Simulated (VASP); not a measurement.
# The cost of calculations on K8MgZn7F24

The system is a periodic cell of composition K8MgZn7F24. A run at the r²SCAN level (40 atoms, 1×1×1 shifted k mesh) needed 79 min in VASP, with 1 MPI rank on an Intel Xeon Platinum 8259CL (Cascade Lake).

Cell: 40 atoms, space group Pm-3m, edges of 8.090 Å, angles of 90°, 13.24 Å³ per atom. Single points with forces and stress, computed with VASP 6.6.1. Settings: plane waves to 520 eV with PAW (F, K_sv, Mg, Zn); a 1×1×1 shifted k mesh; no spin polarisation; symmetry off. Each one ran with 1 MPI rank on an Intel Xeon Platinum 8259CL (Cascade Lake).
- PBEsol: 25 min; gap 4.98 eV, pressure 0.3 GPa, largest force 0.074 eV/Å
- r²SCAN (also fields on a grid): 79 min; gap 5.89 eV, pressure −0.2 GPa, largest force 0.134 eV/Å

No ratio is drawn from the two times, since the runs differ in settings. From PBEsol to r²SCAN the gap goes from 4.98 to 5.89 eV. The time of r²SCAN includes a first step with PBE, which took 22 min.

Each step of the r²SCAN run was launched with `mpirun -np 1 vasp_std > vasp.out`.

Each time is the wall time of a single run on a shared host, where other jobs can slow it. Gaps are read on the k mesh, which can miss the band edges. The 1×1×1 mesh is coarse, and a denser one would cost more. The results hold for the settings shown, and need not be converged.
